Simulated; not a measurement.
# KGaO2: results and run times by method

The system is a periodic cell of composition KGaO2. A run at the HSE06 level (4 atoms, 6×6×4 k mesh) needed 49 s, on 4 threads of an Arm Neoverse V1. Every run below took under a minute.

Cell: 4 atoms, edges of 3.381, 3.381 and 4.601 Å, angles of 90°, 90° and 89.5°, 13.15 Å³ per atom. Single points with forces, stress and bands on a path, computed with an electronic-structure code. Settings: no spin polarisation. Hardware for each run: 4 threads of an Arm Neoverse V1.
- PBE (plane waves to 420 eV with PAW; 8×8×6 mesh): 1.8 s; no gap, pressure 4.7 GPa
- r²SCAN (plane waves to 500 eV with PAW; 8×8×6 mesh; also fields on a grid): 5.1 s; no gap, pressure 0.0 GPa
- HSE06 (plane waves to 420 eV with PAW; 6×6×4 mesh): 49 s; no gap, pressure −1.2 GPa

No ratio to PBE is drawn for r²SCAN or HSE06, since the runs differ in settings.

The HSE06 run was launched with `dft run input.yaml --threads 4 --pin off --max-ram 3686MiB --backend cpu --events-out ev --progress --plain --runs-dir out`.

Each time is the wall time of a single run on a shared host, where other jobs can slow it. The times of the program are those of a development build of December 2026. Results belong to these settings; their convergence is not shown here.
